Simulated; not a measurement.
# The cost of calculations on C2H8BNNa

C2H8BNNa has 13 atoms, and is taken here with a charge of +1 and with spin multiplicity 1. A run at the r²SCAN-D4/def2-SVP level (111 basis functions) finished in 2.5 s, on 2 threads of an Arm Neoverse V1. Every run below took under ten seconds.

Neighbour distances include: Na–N 2.29 Å, Na–C 2.94 Å, C–N 1.48 Å, C–C 1.54 Å. Single points, computed with an electronic-structure code. Hardware for each run: 2 threads of an Arm Neoverse V1.

| Method | Basis | Energy (hartree) | Wall time | Notes |
| --- | --- | --- | --- | --- |
| r²SCAN-D4 | def2-SVP (111 functions) | −322.41682 | 2.5 s | no search from other starts |
| HF | STO-3G (37 functions) | −317.40136 | 0.18 s |  |

No cost ratio is given, since the runs differ in settings.

The r²SCAN-D4/def2-SVP run was launched with `dft run input.yaml --threads 2 --pin off --max-ram 4350MiB --events-out events.jsonl --progress --plain --runs-dir runs`.

Each time is the wall time of a single run on a host shared with other jobs, which makes it rough. The program was a development build of December 2026, and later builds may differ in speed. Unless noted, its times include a search for a lower state from other starts. Results belong to these settings; their convergence is not shown here.
